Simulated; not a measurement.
The cost of calculations on I3

I3 has 3 atoms, and is taken here as neutral and with spin multiplicity 2. A run at the PBE0-D4/def2-TZVPD level (177 basis functions) needed 53 s, on 4 threads of an Intel Xeon at 2.5 GHz, building on an earlier run. Every run below took under a minute.

Neighbour distances: I–I 3.00 Å. Single points, computed with an electronic-structure code. Settings: def2-TZVPD (177 functions); unrestricted; no search from other starts; core potential; started from an earlier run. Hardware for each run: 4 threads of an Intel Xeon at 2.5 GHz.

Method     Energy (hartree)  Wall time
PBE-D4     −893.11213        23 s
r²SCAN-D4  −893.48163        52 s
PBE0-D4    −893.16515        53 s

No ratio to PBE-D4 is drawn for r²SCAN-D4 or PBE0-D4, because of a start from an earlier run.

The PBE0-D4 run was launched with:
    dft run in.yaml --threads 4 --pin off --events-out ev --progress --plain --max-ram 3916MiB

Times are wall-clock times, each measured once on a shared host, where other jobs can slow it. The times of the program are those of a development build of December 2026. Results belong to these settings; their convergence is not shown here.
